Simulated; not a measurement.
# Timings for Zr3Bi: PBE and r²SCAN

The system is a crystal of composition Zr3Bi. A relaxation of cell and atoms at the r²SCAN level (4 atoms, 4×4×4 k mesh) finished in 18 s, on 1 thread of a virtual AMD Turin (Zen 5).

Starting cell: 4 atoms, space group Fm-3m, edges of 5.270 Å, angles of 60°, 25.87 Å³ per atom. Relaxations of cell and atoms, computed with an electronic-structure code. Settings: a 4×4×4 k mesh; no spin polarisation.

| Method | Basis | Relaxed volume (Å³/atom) | Gap (eV) | Wall time | Hardware |
| --- | --- | --- | --- | --- | --- |
| PBE | PAW, 420 eV | 22.99 | none | 8.0 s | 1 thread, Arm Neoverse V2 |
| r²SCAN | PAW, 500 eV | 22.81 | none | 18 s | 1 thread, virtual AMD Turin (Zen 5) |

No ratio is drawn from the two times, since the runs differ in hardware and settings.

The r²SCAN run was launched with `dft run input.yaml --threads 1 --pin off --max-ram 3072MiB --backend cpu --events-out ev --progress --plain --runs-dir out`.

Each time is the wall time of a single run on a host shared with other jobs, which makes it rough. The times of the program are those of a development build of December 2026. The results hold for the settings shown, and need not be converged.
